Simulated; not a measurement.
# The cost of calculations on Mn3

Mn3 has 3 atoms, and is taken here as neutral and with spin multiplicity 10, which need not be its ground state. A run at the RPA@PBE/def2-TZVP level (135 basis functions) finished in 4.7 s, on 4 threads of an AMD EPYC 9B14, building on an earlier run.

Neighbour distances: Mn–Mn 2.45 to 2.55 Å. Single points, run with an electronic-structure code. Settings: unrestricted; no search from other starts. Hardware for each run: 4 threads of an AMD EPYC 9B14.

| Method | Basis | Energy (hartree) | Correlation energy (hartree) | Wall time | Notes |
| --- | --- | --- | --- | --- | --- |
| LDA | def2-TZVP (135 functions) | −3445.84997 | – | 2.0 s | started from an earlier run |
| PBE-D4 | def2-TZVP (135 functions) | −3452.21977 | – | 5.5 s | started from an earlier run |
| r²SCAN-D4 | def2-TZVP (135 functions) | −3452.85179 | – | 15 s | started from an earlier run |
| HF | STO-3G (54 functions) | −3412.87820 | – | 2.1 s |  |
| B3LYP-D4 | def2-TZVP (135 functions) | −3452.97178 | – | 9.0 s | started from an earlier run |
| HSE06-D4 | def2-TZVP (135 functions) | −3452.22175 | – | 5.5 s | started from an earlier run |
| PBE0-D4 | def2-TZVP (135 functions) | −3452.24093 | – | 5.5 s | started from an earlier run |
| RPA@PBE | def2-TZVP (135 functions) | −3450.94406 | −2.00028 | 4.7 s | 15 frozen orbitals; started from an earlier run |

No ratio to PBE-D4/def2-TZVP is drawn for the higher levels, because of a start from an earlier run. ⟨S²⟩ of the unrestricted determinant reaches 28.37, against 24.75 for a pure spin state.

The RPA@PBE/def2-TZVP run was launched with `dft run in.yaml --threads 4 --pin off --events-out ev --progress --plain --max-ram 3916MiB`.

Each time is the wall time of a single run on a host shared with other jobs, which makes it rough. The times of the program are those of a development build of December 2026. Results belong to these settings; their convergence is not shown here.
